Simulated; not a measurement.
Timings for W2H: PBE, CCSD(T) and more

W2H has 3 atoms, and is taken here as neutral and with spin multiplicity 4, which need not be its ground state. A run at the CCSD(T)/def2-TZVPP level (126 basis functions) took 96 s, on 4 threads of an Arm Neoverse V1, building on an earlier run.

Neighbour distances: W–W 2.17 Å, W–H 1.71 Å. Single points, run with an electronic-structure code. Settings: unrestricted; core potential; started from an earlier run. Each run used 4 threads of an Arm Neoverse V1.

Method     Basis                       Energy (hartree)  Correlation energy (hartree)  Wall time  Notes
PBE-D4     def2-TZVP (86 functions)    −134.68344        –                             3.2 s      no search from other starts
revPBE-D4  def2-TZVP (86 functions)    −134.75906        –                             2.5 s      no search from other starts
r²SCAN-D4  def2-TZVP (86 functions)    −134.65826        –                             3.8 s      no search from other starts
B3LYP-D4   def2-TZVP (86 functions)    −134.63302        –                             3.9 s      no search from other starts
LC-ωPBE    def2-TZVP (86 functions)    −134.55078        –                             4.0 s      no search from other starts
PBE0-D4    def2-TZVP (86 functions)    −134.55747        –                             22 s
PBE-QIDH   def2-TZVP (86 functions)    −134.27387        –                             3.3 s      no frozen orbitals; no search from other starts
MP2        def2-TZVP (86 functions)    −133.82268        −0.64252                      0.75 s     no frozen orbitals; no search from other starts
RPA@PBE    def2-TZVP (86 functions)    −134.12663        −1.07703                      3.0 s      no frozen orbitals; no search from other starts
CCSD(T)    def2-TZVPP (126 functions)  −134.05252        −0.86728                      96 s       no frozen orbitals; no search from other starts

No ratio to PBE-D4/def2-TZVP is drawn for the higher levels, because of different settings or a start from an earlier run. ⟨S²⟩ of the unrestricted determinant reaches 5.92, against 3.75 for a pure spin state. The T1 diagnostic reaches 0.089, so coupled cluster is less dependable here than usual.

The CCSD(T)/def2-TZVPP run was launched with:
    dft run in.yaml --threads 4 --pin off --events-out ev --progress --plain --max-ram 3916MiB

Times are wall-clock times, each measured once on a host shared with other jobs, which makes it rough. The times of the program are those of a development build of December 2026. Unless noted, its times include a search for a lower state from other starts. Results belong to these settings; their convergence is not shown here.
